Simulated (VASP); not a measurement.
# How long does r²SCAN take for Sn5GeN2?

The system is a crystal of composition Sn5GeN2. A run at the r²SCAN level (8 atoms, 12×12×2 k mesh) finished in 27 min in VASP, with 1 MPI rank on an Intel Xeon.

Cell: 8 atoms, space group P-3m1, edges of 3.354, 3.354 and 17.428 Å, angles of 90°, 90° and 120°, 21.22 Å³ per atom. Single points with forces and stress, computed with VASP 6.6.1. Settings: a 12×12×2 k mesh; no spin polarisation.

| Method | Basis | Gap (eV) | Pressure (GPa) | Largest force (eV/Å) | Wall time | Hardware |
| --- | --- | --- | --- | --- | --- | --- |
| PBE | PAW (Ge_d, N, Sn_d), 600 eV | none | 0.0 | 0.029 | 7.2 min | 1 MPI rank, AMD EPYC (Zen 5) |
| r²SCAN | PAW (Ge_d, N, Sn_d), 660 eV | none | −1.8 | 0.308 | 27 min | 1 MPI rank, Intel Xeon |

No cost ratio is given, since the runs differ in hardware and settings. The time of r²SCAN includes a first step with PBE, which took 7.5 min.

Each step of the r²SCAN run was launched with `mpirun -np 1 vasp_std > vasp.out`.

Times are wall-clock times, each measured once on a host shared with other jobs, which makes it rough. Results belong to these settings; their convergence is not shown here.
